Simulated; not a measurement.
# Timings for C2H3AlF2O: PBE, CCSD(T) and more

C2H3AlF2O (SMILES C=[C](O)[Al]([F])[F]) has 9 atoms, and is taken here as neutral and with spin multiplicity 1. A run at the CCSD(T)/def2-TZVPP level (239 basis functions) finished in 2.1 min, on 4 threads of an Arm Neoverse V2. Every run below took under five minutes.

Neighbour distances include: Al–F 1.64 Å, Al–C 1.93 Å, C–O 1.37 Å, C–C 1.34 Å. Single points, run with an electronic-structure code. Each one ran with 4 threads of an Arm Neoverse V2.

| Method | Basis | Energy (hartree) | Correlation energy (hartree) | HOMO–LUMO gap (eV) | Dipole (D) | Wall time | Notes |
| --- | --- | --- | --- | --- | --- | --- | --- |
| PBE-D4 | def2-TZVPP (239 functions) | −595.15628 | – | 4.11 | 0.80 | 1.8 s | also forces |
| r²SCAN-D4 | def2-TZVPP (239 functions) | −595.46870 | – | 4.53 | 0.72 | 3.5 s | also forces |
| B3LYP-D4 | def2-TZVPP (239 functions) | −595.69365 | – | 5.66 | 0.67 | 3.2 s | also forces |
| PBE0-D4 | def2-TZVPP (239 functions) | −595.18011 | – | 6.13 | – | 2.2 s |  |
| ωB97X-V | def2-TZVPP (239 functions) | −595.49748 | – | 10.45 | – | 6.0 s |  |
| B2PLYP | def2-TZVPP (239 functions) | −595.32514 | – | – | – | 4.0 s | 10 frozen orbitals |
| MP2 | def2-QZVPP (445 functions) | −594.69046 | −1.22396 | – | – | 14 s | 10 frozen orbitals |
| CCSD(T) | def2-TZVPP (239 functions) | −594.62812 | −1.18606 | – | – | 2.1 min | 10 frozen orbitals |

At the same numerical settings on the same kind of machine, r²SCAN-D4/def2-TZVPP took about 1.9 times as long as PBE-D4/def2-TZVPP, and B3LYP-D4/def2-TZVPP about 1.8 times. No ratio to PBE-D4/def2-TZVPP is drawn for the other higher levels, since the runs differ in settings.

The CCSD(T)/def2-TZVPP run was launched with `dft run in.yaml --threads 4 --pin off --events-out ev --progress --plain --max-ram 10444MiB`.

Times are wall-clock times, each measured once on a shared host, where other jobs can slow it. The times of the program are those of a development build of December 2026. Unless noted, its times include a search for a lower state from other starts. Results belong to these settings; their convergence is not shown here.
